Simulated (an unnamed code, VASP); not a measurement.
Ag10I10 at 2 levels of theory: results, times and hardware

The system is a slab of composition Ag10I10. A run at the HSE06 level (20 atoms, 4×3×1 k mesh) needed 52 s in the unnamed code, on one NVIDIA GB300 GPU and 8 threads of an Arm Neoverse V2.

Cell: 20 atoms, edges of 4.561, 6.451 and 33.526 Å, angles of 90°. Single point with forces, populations and analysis of states, run with the unnamed code. Settings: plane waves to 420 eV with PAW; a 4×3×1 k mesh; no spin polarisation. HSE06 took 52 s on one NVIDIA GB300 GPU and 8 threads of an Arm Neoverse V2. Result: gap 2.61 eV, largest force 0.381 eV/Å.

The cell is the same as above. Single point with forces and stress, run with VASP 6.6.1. Settings: plane waves to 400 eV with PAW (Ag, I); a 6×4×1 k mesh; no spin polarisation; PBEsol. Result: gap 1.40 eV, largest force 0.020 eV/Å.

The HSE06 run was launched with:
    dft run in.yaml --threads 8 --pin off --max-ram 118750MiB --runs-dir r --events-out ev --progress --plain --backend cuda --devices 0,

Times are wall-clock times, each measured once on a host shared with other jobs, which makes it rough. Other jobs may have used the GPU too. The unnamed code was a development build of December 2026, and later builds may differ in speed. Gaps lie between the cell's highest filled and lowest empty level on the k mesh. The results hold for the settings shown, and need not be converged.
